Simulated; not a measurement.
# Timings for C4H2ClFO: r²SCAN, CCSD(T) and more

C4H2ClFO (SMILES Fc1occc1Cl) has 9 atoms, and is taken here as neutral and with spin multiplicity 1. A run at the CCSD(T)/def2-SVP level (112 basis functions) took 15 s, on 2 threads of an Intel Xeon at 2.7 GHz. Every run below took under a minute.

Neighbour distances include: C–Cl 1.72 Å, C–F 1.31 Å, C–O 1.35 to 1.38 Å, C–C 1.37 to 1.44 Å. Single points, run with an electronic-structure code. Each run used 2 threads of an Intel Xeon at 2.7 GHz.

| Method | Basis | Energy (hartree) | Correlation energy (hartree) | Wall time | Notes |
| --- | --- | --- | --- | --- | --- |
| MP2 | def2-TZVPP (256 functions) | −787.81182 | −1.28809 | 10 s | 11 frozen orbitals |
| CCSD(T) | def2-SVP (112 functions) | −787.05817 | −1.08026 | 15 s | 11 frozen orbitals |

No cost ratio is given, since the runs differ in settings.

Another geometry was used too. Neighbour distances include: C–Cl 1.71 Å, C–F 1.32 Å, C–O 1.33 to 1.35 Å, C–C 1.36 to 1.42 Å. Single point, run with an electronic-structure code. Settings: def2-SVP (112 functions); no search from other starts. r²SCAN-D4 took 2.2 s on 2 threads of an Intel Xeon at 2.7 GHz. Result: energy −788.26568 hartree.

The CCSD(T)/def2-SVP run was launched with `dft run input.yaml --threads 2 --pin off --max-ram 4350MiB --events-out events.jsonl --progress --plain --runs-dir runs`.

Times are wall-clock times, each measured once on a shared host, where other jobs can slow it. The times of the program are those of a development build of December 2026. Unless noted, its times include a search for a lower state from other starts. Results belong to these settings; their convergence is not shown here.
